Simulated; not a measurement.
# Timings for C28H30O6S3Si2: PBE and PBE0

C28H30O6S3Si2 (SMILES C[Si](C)(C)C#Cc1sc(-c2sc(-c3sc(C#C[Si](C)(C)C)c4c3OCCO4)c3c2OCCO3)c2c1OCCO2) has 69 atoms, and is taken here as neutral and with spin multiplicity 3, which need not be its ground state. A run at the PBE0-D4/def2-TZVP level (1419 basis functions) finished in 50 s, on one NVIDIA H100 GPU and 4 threads of an AMD EPYC 7R13 (Zen 3).

Neighbour distances include: C–S 1.76 to 1.77 Å, Si–C 1.84 to 1.89 Å, C–O 1.36 to 1.43 Å, C–C 1.24 to 1.52 Å. Single points, run with an electronic-structure code. Settings: def2-TZVP (1419 functions); unrestricted; no search from other starts; density fitting. Hardware for each run: one NVIDIA H100 GPU and 4 threads of an AMD EPYC 7R13 (Zen 3).

| Method | Energy (hartree) | Wall time | Notes |
| --- | --- | --- | --- |
| PBE-D4 | −3307.88642 | 24 s | started from an earlier run |
| PBE0-D4 | −3308.09557 | 50 s |  |

No ratio is drawn from the two times, since the runs differ in settings.

The PBE0-D4 run was launched with `dft run in.yaml --threads 4 --pin off --events-out ev --progress --plain --max-ram 66560MiB --backend cuda --devices 0, --max-vram 37GiB`.

Times are wall-clock times, each measured once on a shared host, where other jobs can slow it. Other jobs may have used the GPU too. The program was a development build of December 2026, and later builds may differ in speed. Results belong to these settings; their convergence is not shown here.
